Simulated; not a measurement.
# How long does r²SCAN take for VAu3?

The system is a crystal of composition VAu3. A run at the r²SCAN level (8 atoms, 6×6×4 k mesh) needed 61 s, on 4 threads of an Intel Xeon Platinum 8259CL (Cascade Lake).

Cell: 8 atoms, space group P6_3/mmc, edges of 5.854, 5.854 and 4.700 Å, angles of 90°, 90° and 120°, 17.43 Å³ per atom. Single points with forces, stress and populations, run with an electronic-structure code. Settings: a 6×6×4 k mesh; spin-polarised.
- PBE (plane waves to 420 eV with PAW): 25 s on 1 thread of an Intel Xeon 6975P-C (Granite Rapids); no gap, pressure −1.0 GPa, largest force 0.031 eV/Å, net moment 5.39 μB
- r²SCAN (plane waves to 500 eV with PAW): 61 s on 4 threads of an Intel Xeon Platinum 8259CL (Cascade Lake); no gap, pressure −2.3 GPa, largest force 0.013 eV/Å, net moment 6.49 μB

No cost ratio is given, since the runs differ in hardware and settings.

The r²SCAN run was launched with `dft run input.yaml --threads 4 --pin off --max-ram 10240MiB --backend cpu --events-out ev --progress --plain --runs-dir out`.

Times are wall-clock times, each measured once on a host shared with other jobs, which makes it rough. The program was a development build of December 2026, and later builds may differ in speed. Some runs may not have reached the lowest state. Results belong to these settings; their convergence is not shown here.
